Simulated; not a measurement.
# Hf3O at 2 levels of theory: results, times and hardware

The system is a crystal of composition Hf3O. A run at the r²SCAN level (8 atoms, 6×6×6 k mesh) took 58 s, on 1 thread of an Arm Neoverse V2.

Cell: 8 atoms, space group R-3c, edges of 6.066 Å, angles of 54.9°, 17.41 Å³ per atom. Single points with forces and stress, run with an electronic-structure code. Settings: a 6×6×6 k mesh; no spin polarisation. Each run used 1 thread of an Arm Neoverse V2.

| Method | Basis | Gap (eV) | Pressure (GPa) | Largest force (eV/Å) | Wall time | Notes |
| --- | --- | --- | --- | --- | --- | --- |
| PBE | PAW, 420 eV | none | 0.0 | 0.000 | 3.2 min | also bands on a path, DOS, Bader charges, populations and fields on a grid |
| r²SCAN | PAW, 500 eV | none | −2.6 | 0.134 | 58 s |  |

No cost ratio is given, since the runs differ in settings.

The r²SCAN run was launched with `dft run input.yaml --threads 1 --pin off --max-ram 2560MiB --backend cpu --events-out ev --progress --plain --runs-dir out`.

Times are wall-clock times, each measured once on a host shared with other jobs, which makes it rough. The times of the program are those of a development build of December 2026. Results belong to these settings; their convergence is not shown here.
